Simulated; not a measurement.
The cost of calculations on C3H6ClGaO

C3H6ClGaO has 12 atoms, and is taken here as neutral and with spin multiplicity 1. A run at the CCSD(T)/def2-SVP level (136 basis functions) needed 14 s, on 2 threads of an Intel Xeon 6975P-C (Granite Rapids). Every run below took under a minute.

Neighbour distances include: Ga–Cl 2.14 Å, Ga–O 1.80 Å, Ga–C 1.94 Å, C–O 1.35 Å. Single points, computed with an electronic-structure code. Each run used 2 threads of an Intel Xeon 6975P-C (Granite Rapids).

Method   Basis                       Energy (hartree)  Correlation energy (hartree)  Wall time  Notes
MP2      def2-TZVPP (298 functions)  −2576.01601       −1.14557                      10 s       18 frozen orbitals
CCSD(T)  def2-SVP (136 functions)    −2575.24723       −1.00610                      14 s       18 frozen orbitals

No cost ratio is given, since the runs differ in settings.

Another geometry was used too. Neighbour distances include: Ga–Cl 2.08 Å, Ga–O 1.78 Å, Ga–C 2.04 Å, C–O 1.35 Å. Single point, run with an electronic-structure code. Settings: def2-SVP (136 functions); no search from other starts. r²SCAN-D4 took 1.9 s on 2 threads of an Intel Xeon 6975P-C (Granite Rapids). Result: energy −2577.58815 hartree, HOMO–LUMO gap 4.34 eV.

The CCSD(T)/def2-SVP run was launched with:
    dft run input.yaml --threads 2 --pin off --max-ram 5220MiB --events-out events.jsonl --progress --plain --runs-dir runs

Each time is the wall time of a single run on a shared host, where other jobs can slow it. The program was a development build of December 2026, and later builds may differ in speed. Unless noted, its times include a search for a lower state from other starts. Results belong to these settings; their convergence is not shown here.
